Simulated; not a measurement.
How long does r²SCAN take for SnSi2H6?

SnSi2H6 (SMILES [SiH2]=[SnH][SiH3]) has 9 atoms, and is taken here as neutral and with spin multiplicity 1. A run at the r²SCAN-D4/def2-SVP level (92 basis functions) finished in 2.4 s, on 2 threads of an Intel Xeon Platinum 8259CL (Cascade Lake). Every run below took under ten seconds.

Neighbour distances: Sn–Si 2.50 to 2.60 Å, Sn–H 1.77 Å, Si–H 1.46 to 1.47 Å. Single points, computed with an electronic-structure code. Hardware for each run: 2 threads of an Intel Xeon Platinum 8259CL (Cascade Lake).

Method     Basis                    Energy (hartree)  HOMO–LUMO gap (eV)  Wall time  Notes
r²SCAN-D4  def2-SVP (92 functions)  −796.65662        1.83                2.4 s      no search from other starts; core potential
HF         STO-3G (51 functions)    −6537.90555       –                   0.99 s

No ratio is drawn from the two times, since the runs differ in settings.

The r²SCAN-D4/def2-SVP run was launched with:
    dft run input.yaml --threads 2 --pin off --max-ram 4350MiB --events-out events.jsonl --progress --plain --runs-dir runs

Each time is the wall time of a single run on a shared host, where other jobs can slow it. The program was a development build of December 2026, and later builds may differ in speed. Unless noted, its times include a search for a lower state from other starts. Results belong to these settings; their convergence is not shown here.
